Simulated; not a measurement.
# How long does CCSD(T) take for C5H5BO2?

C5H5BO2 (SMILES Bc1cocc1C=O) has 13 atoms, and is taken here as neutral and with spin multiplicity 1. A run at the CCSD(T)/def2-SVP level (137 basis functions) needed 78 s, on 2 threads of an Intel Xeon at 2.5 GHz (Skylake/Cascade Lake). Every run below took under five minutes.

Neighbour distances include: C–O 1.21 to 1.35 Å, C–C 1.37 to 1.47 Å, B–C 1.53 Å, C–H 1.09 to 1.12 Å. Single points, computed with an electronic-structure code. Each run used 2 threads of an Intel Xeon at 2.5 GHz (Skylake/Cascade Lake).

| Method | Basis | Energy (hartree) | Correlation energy (hartree) | Wall time | Notes |
| --- | --- | --- | --- | --- | --- |
| MP2 | def2-TZVPP (318 functions) | −368.08671 | −1.33066 | 37 s | 8 frozen orbitals |
| CCSD(T) | def2-SVP (137 functions) | −367.50297 | −1.16668 | 78 s | 8 frozen orbitals |

No cost ratio is given, since the runs differ in settings.

Another geometry was used too. Neighbour distances include: C–O 1.20 to 1.34 Å, C–C 1.37 to 1.46 Å, B–C 1.54 Å, C–H 1.07 to 1.11 Å. Single point, run with an electronic-structure code. Settings: def2-SVP (137 functions); no search from other starts. r²SCAN-D4 took 9.7 s on 2 threads of an Intel Xeon at 2.5 GHz (Skylake/Cascade Lake). Result: energy −368.30723 hartree, HOMO–LUMO gap 3.32 eV.

The CCSD(T)/def2-SVP run was launched with `dft run input.yaml --threads 2 --pin off --max-ram 5220MiB --events-out events.jsonl --progress --plain --runs-dir runs`.

Each time is the wall time of a single run on a shared host, where other jobs can slow it. The times of the program are those of a development build of December 2026. Unless noted, its times include a search for a lower state from other starts. Results belong to these settings; their convergence is not shown here.
